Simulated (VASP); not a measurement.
# Si12C20H6: results and run times by method

The system is a slab of composition Si12C20H6. A run at the r²SCAN+rVV10 level (38 atoms, 5×5×1 k mesh) finished in 77 min in VASP, with 1 MPI rank on an AMD EPYC (Zen 5).

Cell: 38 atoms, edges of 5.335, 5.335 and 27.490 Å, angles of 90°, 90° and 120°. Single point with forces and stress, computed with VASP 6.6.1. Settings: plane waves to 580 eV with PAW (C, H, Si); a 5×5×1 k mesh; no spin polarisation. r²SCAN+rVV10 took 77 min with 1 MPI rank on an AMD EPYC (Zen 5). Result: gap 1.75 eV, largest force 0.817 eV/Å.

The forces show that the atoms are well away from equilibrium. The time of r²SCAN+rVV10 includes a first step with PBE, which took 15 min.

Cell: 38 atoms, edges of 5.335, 5.335 and 27.490 Å, angles of 90°, 90° and 120°. Its atoms' positions may differ from those above. Single point with forces and stress, run with VASP 6.6.1. Settings: plane waves to 520 eV with PAW (C, H, Si); a 5×5×1 k mesh; no spin polarisation. PBE-D3(BJ) took 14 min with 1 MPI rank on an Intel Xeon. Result: gap 1.62 eV, largest force 0.714 eV/Å.

The forces show that the atoms are well away from equilibrium.

Each step of the r²SCAN+rVV10 run was launched with `mpirun -np 1 vasp_std > vasp.out`.

Times are wall-clock times, each measured once on a shared host, where other jobs can slow it. Gaps lie between the cell's highest filled and lowest empty level on the k mesh. Results belong to these settings; their convergence is not shown here.
